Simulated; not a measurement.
# How long does CCSD(T) take for C4H2FN3?

C4H2FN3 (SMILES N#Cc1[nH]ncc1F) has 10 atoms, and is taken here as neutral and with spin multiplicity 1. A run at the CCSD(T)/def2-SVP level (122 basis functions) needed 31 s, on 2 threads of an Arm Neoverse V1. Every run below took under a minute.

Neighbour distances include: C–F 1.31 Å, N–N 1.31 Å, C–N 1.16 to 1.37 Å, C–C 1.39 to 1.41 Å. Single points, run with an electronic-structure code. Each run used 2 threads of an Arm Neoverse V1.

| Method | Basis | Energy (hartree) | Correlation energy (hartree) | Wall time | Notes |
| --- | --- | --- | --- | --- | --- |
| MP2 | def2-TZVPP (276 functions) | −416.96810 | −1.44656 | 11 s | 8 frozen orbitals |
| CCSD(T) | def2-SVP (122 functions) | −416.26890 | −1.23404 | 31 s | 8 frozen orbitals |

No ratio is drawn from the two times, since the runs differ in settings.

Another geometry was used too. Neighbour distances include: C–F 1.33 Å, N–N 1.32 Å, C–N 1.15 to 1.36 Å, C–C 1.39 to 1.40 Å. Single point, computed with an electronic-structure code. Settings: def2-SVP (122 functions); no search from other starts. r²SCAN-D4 took 2.4 s on 2 threads of an Arm Neoverse V1. Result: energy −417.14087 hartree, HOMO–LUMO gap 4.75 eV.

The CCSD(T)/def2-SVP run was launched with `dft run input.yaml --threads 2 --pin off --max-ram 5220MiB --events-out events.jsonl --progress --plain --runs-dir runs`.

Each time is the wall time of a single run on a host shared with other jobs, which makes it rough. The times of the program are those of a development build of December 2026. Unless noted, its times include a search for a lower state from other starts. Results belong to these settings; their convergence is not shown here.
